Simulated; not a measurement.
# The cost of calculations on CH2BF2

CH2BF2 (SMILES F[BH-]=CF) has 6 atoms, and is taken here with a charge of −1 and with spin multiplicity 1. A run at the CCSD(T)/def2-SVPD level (102 basis functions) needed 8.1 s, on 1 thread of an Intel Xeon 6975P-C (Granite Rapids).

Neighbour distances include: C–F 1.43 Å, B–F 1.41 Å, B–C 1.45 Å, C–H 1.09 Å. Single points, computed with an electronic-structure code. Each run used 1 thread of an Intel Xeon 6975P-C (Granite Rapids).
- PBE0 (def2-TZVPD, 172 functions; also forces): 2.9 s; energy −263.73272 hartree, HOMO–LUMO gap 3.79 eV
- MP2 (def2-TZVPPD, 188 functions; 4 frozen orbitals): 4.2 s; energy −263.51495 hartree, correlation energy −0.78774 hartree
- CCSD(T) (def2-SVPD, 102 functions; 4 frozen orbitals): 8.1 s; energy −263.09348 hartree, correlation energy −0.67537 hartree

No ratio to PBE0/def2-TZVPD is drawn for MP2/def2-TZVPPD or CCSD(T)/def2-SVPD, since the runs differ in settings. The highest filled level lies above zero in at least one run, where the extra charge is then held only by the finite basis.

Another geometry was used too. Neighbour distances include: C–F 1.43 Å, B–F 1.42 Å, B–C 1.43 Å, C–H 1.09 Å. Single point, computed with an electronic-structure code. Settings: def2-SVPD (102 functions); no search from other starts. r²SCAN-D4 took 0.95 s on 1 thread of an Intel Xeon 6975P-C (Granite Rapids). Result: energy −263.57635 hartree.

The CCSD(T)/def2-SVPD run was launched with `dft run input.yaml --threads 1 --pin off --max-ram 2610MiB --events-out events.jsonl --progress --plain --runs-dir runs`.

Each time is the wall time of a single run on a shared host, where other jobs can slow it. The times of the program are those of a development build of December 2026. Unless noted, its times include a search for a lower state from other starts. Results belong to these settings; their convergence is not shown here.
